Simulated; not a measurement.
# The cost of calculations on C6H2N2S

C6H2N2S (SMILES C#Cc1csc(C#N)n1) has 11 atoms, and is taken here as neutral and with spin multiplicity 1. A run at the CCSD(T)/def2-SVP level (140 basis functions) needed 58 s, on 2 threads of an Arm Neoverse V2.

Neighbour distances: C–S 1.71 to 1.77 Å, C–N 1.17 to 1.38 Å, C–C 1.22 to 1.43 Å, C–H 1.08 to 1.10 Å. Single points, computed with an electronic-structure code. Each one ran with 2 threads of an Arm Neoverse V2.

| Method | Basis | Energy (hartree) | Correlation energy (hartree) | Wall time | Notes |
| --- | --- | --- | --- | --- | --- |
| MP2 | def2-TZVPP (318 functions) | −736.29802 | −1.47394 | 22 s | 13 frozen orbitals |
| CCSD(T) | def2-SVP (140 functions) | −735.59482 | −1.29374 | 58 s | 13 frozen orbitals |

No ratio is drawn from the two times, since the runs differ in settings.

Another geometry was used too. Neighbour distances: C–S 1.71 to 1.77 Å, C–N 1.15 to 1.35 Å, C–C 1.20 to 1.41 Å, C–H 1.05 to 1.07 Å. Single point, run with an electronic-structure code. Settings: def2-SVP (140 functions); no search from other starts. r²SCAN-D4 took 3.6 s on 2 threads of an Arm Neoverse V2. Result: energy −736.83654 hartree, HOMO–LUMO gap 3.54 eV.

The CCSD(T)/def2-SVP run was launched with `dft run input.yaml --threads 2 --pin off --max-ram 5220MiB --events-out events.jsonl --progress --plain --runs-dir runs`.

Each time is the wall time of a single run on a host shared with other jobs, which makes it rough. The program was a development build of December 2026, and later builds may differ in speed. Unless noted, its times include a search for a lower state from other starts. Results belong to these settings; their convergence is not shown here.
